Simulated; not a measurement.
What LDA and CCSD(T) cost for AlHOBrF

AlHOBrF (SMILES [OH][Al]([F])[Br]) has 5 atoms, and is taken here as neutral and with spin multiplicity 1. A run at the CCSD(T)/def2-QZVPP level (303 basis functions) needed 4.8 s, on one NVIDIA H100 GPU and 2 threads of an AMD EPYC 7R13 (Zen 3). Every run below took under ten seconds.

Neighbour distances: Al–Br 2.23 Å, Al–F 1.63 Å, Al–O 1.68 Å, O–H 0.96 Å. Single points, run with an electronic-structure code.

Method      Basis                       Energy (hartree)  Correlation energy (hartree)  HOMO–LUMO gap (eV)  Dipole (D)  Wall time  Hardware                                            Notes
LDA         def2-TZVPP (166 functions)  −2986.77077       –                             5.52                –           1.3 s      2 threads, AMD EPYC 7R13 (Zen 3)
BLYP-D4     def2-TZVPP (166 functions)  −2992.57221       –                             5.48                –           1.9 s      2 threads, AMD EPYC 7R13 (Zen 3)
B97M-V      def2-TZVPP (166 functions)  −2991.96956       –                             6.26                –           6.5 s      2 threads, AMD EPYC 7R13 (Zen 3)
r²SCAN-D4   def2-TZVPP (166 functions)  −2992.43725       –                             6.46                1.96        3.5 s      2 threads, AMD EPYC 7R13 (Zen 3)                    also forces
HSE06-D4    def2-TZVPP (166 functions)  −2991.95723       –                             7.07                –           2.5 s      2 threads, AMD EPYC 7R13 (Zen 3)
PBE0-D4     def2-TZVPP (166 functions)  −2991.96609       –                             7.84                –           2.7 s      2 threads, AMD EPYC 7R13 (Zen 3)
r²SCAN0-D4  def2-TZVPP (166 functions)  −2992.40669       –                             8.35                –           3.5 s      2 threads, AMD EPYC 7R13 (Zen 3)
B2PLYP      def2-TZVPP (166 functions)  −2991.96014       –                             –                   –           5.5 s      2 threads, AMD EPYC 7R13 (Zen 3)                    16 frozen orbitals
RPA@PBE     def2-TZVPP (166 functions)  −2990.72275       −1.24776                      –                   –           3.2 s      2 threads, AMD EPYC 7R13 (Zen 3)                    16 frozen orbitals
CCSD(T)     def2-TZVPP (166 functions)  −2990.39568       −0.86932                      –                   –           2.3 s      1 × NVIDIA H100 + 2 threads, AMD EPYC 7R13 (Zen 3)  16 frozen orbitals
CCSD(T)     def2-QZVPP (303 functions)  −2990.81054       −1.21864                      –                   –           4.8 s      1 × NVIDIA H100 + 2 threads, AMD EPYC 7R13 (Zen 3)  16 frozen orbitals

On like hardware and at like settings, RPA@PBE/def2-TZVPP took about 1.3 times as long as HSE06-D4/def2-TZVPP. No ratio to HSE06-D4/def2-TZVPP is drawn for B2PLYP/def2-TZVPP, CCSD(T)/def2-TZVPP or CCSD(T)/def2-QZVPP, because of different hardware or settings or possibly different loads on the hosts.

The CCSD(T)/def2-QZVPP run was launched with:
    dft run in.yaml --threads 2 --pin off --events-out ev --progress --plain --max-ram 22528MiB --backend cuda --devices 0, --max-vram 18GiB

Times are wall-clock times, each measured once on a shared host, where other jobs can slow it. Other jobs may have used the GPU too. The program was a development build of December 2026, and later builds may differ in speed. Unless noted, its times include a search for a lower state from other starts. The results hold for the settings shown, and need not be converged.
